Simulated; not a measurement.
# The cost of calculations on Cu16O7

The system is a supercell of composition Cu16O7. A run at the HSE06 level (23 atoms, 1×1×1 shifted k mesh) took 16 s, on 8 threads of an Intel Xeon 6975P-C (Granite Rapids). Every run below took under a minute.

Cell: 23 atoms, edges of 7.446 Å, angles of 109.5°, 13.82 Å³ per atom. Single points with forces, run with an electronic-structure code. Settings: a 1×1×1 shifted k mesh; no spin polarisation. Hardware for each run: 8 threads of an Intel Xeon 6975P-C (Granite Rapids).
- LDA (plane waves to 420 eV with PAW (an earlier set)): 1.2 s; gap 1.63 eV, largest force 0.166 eV/Å
- PBEsol (plane waves to 420 eV with PAW (an earlier set)): 1.3 s; gap 1.59 eV, largest force 0.067 eV/Å
- r²SCAN (plane waves to 500 eV with PAW (an earlier set)): 2.8 s; gap 1.79 eV, largest force 0.043 eV/Å
- HSE06 (plane waves to 420 eV with PAW (an earlier set)): 16 s; gap 2.91 eV, largest force 0.192 eV/Å

On like hardware and at like settings, HSE06 took about 13 times as long as LDA. No ratio to LDA is drawn for r²SCAN, since the runs differ in settings. From LDA to HSE06 the gap goes from 1.63 to 2.91 eV. At one k point in this cell, the results of HSE06 may be off.

The HSE06 run was launched with `dft run input.yaml --threads 8 --pin off --max-ram 18841MiB --backend cpu --events-out ev --progress --plain --runs-dir out`.

Times are wall-clock times, each measured once on a host shared with other jobs, which makes it rough. The times of the program are those of a development build of December 2026. Gaps lie between the cell's highest filled and lowest empty level on the k mesh. The 1×1×1 mesh is coarse, and a denser one would cost more. The results hold for the settings shown, and need not be converged.
